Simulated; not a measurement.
# Timings for Mg7O7: PBE, PBE0 and more

Mg7O7 has 14 atoms, and is taken here with a charge of +1 and with spin multiplicity 2. A run at the PBE0-D4/def2-SVP level (224 basis functions) took 5.1 min, on 4 threads of an Arm Neoverse V2.

Neighbour distances: Mg–Mg 3.41 to 3.46 Å, Mg–O 1.81 to 1.82 Å. Single points, run with an electronic-structure code. Settings: def2-SVP (224 functions); unrestricted; no search from other starts. Each one ran with 4 threads of an Arm Neoverse V2.
- PBE-D4 (started from an earlier run): 74 s; energy −1925.15241 hartree
- B97M-V (started from an earlier run): 7.2 min; energy −1926.02441 hartree
- PBE0-D4: 5.1 min; energy −1925.20977 hartree

No ratio to PBE-D4 is drawn for B97M-V or PBE0-D4, because of different settings or a start from an earlier run.

The PBE0-D4 run was launched with `dft run in.yaml --threads 4 --pin off --events-out ev --progress --plain --max-ram 6963MiB`.

Times are wall-clock times, each measured once on a host shared with other jobs, which makes it rough. The times of the program are those of a development build of December 2026. The results hold for the settings shown, and need not be converged.
